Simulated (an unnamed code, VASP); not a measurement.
The cost of calculations on Cd2Se2

The system is an interface cell of composition Cd2Se2, run at the HSE06 level (4 atoms, 4×4×2 k mesh) in the unnamed code.

Cell: 4 atoms, edges of 4.299, 4.299 and 6.080 Å, angles of 90°. Single points with forces, populations and analysis of states, computed with the unnamed code. Settings: a 4×4×2 k mesh; no spin polarisation. Each run used one NVIDIA GB300 GPU and 8 threads of an Arm Neoverse V2.

Method  Basis        Gap (eV)
r²SCAN  PAW, 500 eV  1.09
HSE06   PAW, 420 eV  1.56

The cell is the same as above. Single points with forces and stress, computed with VASP 6.6.1. Settings: no spin polarisation.

Method  Basis                 k mesh  Gap (eV)  Wall time  Hardware                      Notes
PBEsol  PAW (Cd, Se), 400 eV  6×6×4   0.48      38 s       1 MPI rank, Intel Xeon
r²SCAN  PAW (Cd, Se), 440 eV  4×4×2   1.08      69 s       1 MPI rank, Intel Xeon        also fields on a grid
HSE06   PAW (Cd, Se), 400 eV  4×4×2   1.56      21 min     1 MPI rank, AMD EPYC (Zen 5)  also fields on a grid

No ratio to PBEsol is drawn for r²SCAN or HSE06, since the runs differ in hardware or settings. The times of r²SCAN and HSE06 include a first step with PBE, which took 15 s and 11 s.

Each step of the HSE06 (VASP) run was launched with:
    mpirun -np 1 vasp_std > vasp.out

Each time is the wall time of a single run on a shared host, where other jobs can slow it. The unnamed code was a development build of December 2026. Gaps lie between the cell's highest filled and lowest empty level on the k mesh. Results belong to these settings; their convergence is not shown here.
